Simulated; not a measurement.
# Hg4TeO3 at 2 levels of theory: results, times and hardware

The system is a crystal of composition Hg4TeO3. A run at the r²SCAN level (8 atoms, 6×6×6 k mesh) finished in 52 s, on 2 threads of an Arm Neoverse N1. Every run below took under a minute.

Cell: 8 atoms, space group P-43m, edges of 5.527 Å, angles of 90°, 21.11 Å³ per atom. Single points with forces, stress and bands on a path, run with an electronic-structure code. Settings: a 6×6×6 k mesh; no spin polarisation. Each run used 2 threads of an Arm Neoverse N1.

| Method | Basis | Gap (eV) | Pressure (GPa) | Largest force (eV/Å) | Wall time |
| --- | --- | --- | --- | --- | --- |
| PBE | PAW, 420 eV | none | 2.9 | 0.058 | 24 s |
| r²SCAN | PAW, 500 eV | none | 0.0 | 0.003 | 52 s |

No ratio is drawn from the two times, since the runs differ in settings.

The r²SCAN run was launched with `dft run input.yaml --threads 2 --pin off --max-ram 3686MiB --backend cpu --events-out ev --progress --plain --runs-dir out`.

Each time is the wall time of a single run on a host shared with other jobs, which makes it rough. The times of the program are those of a development build of December 2026. The results hold for the settings shown, and need not be converged.
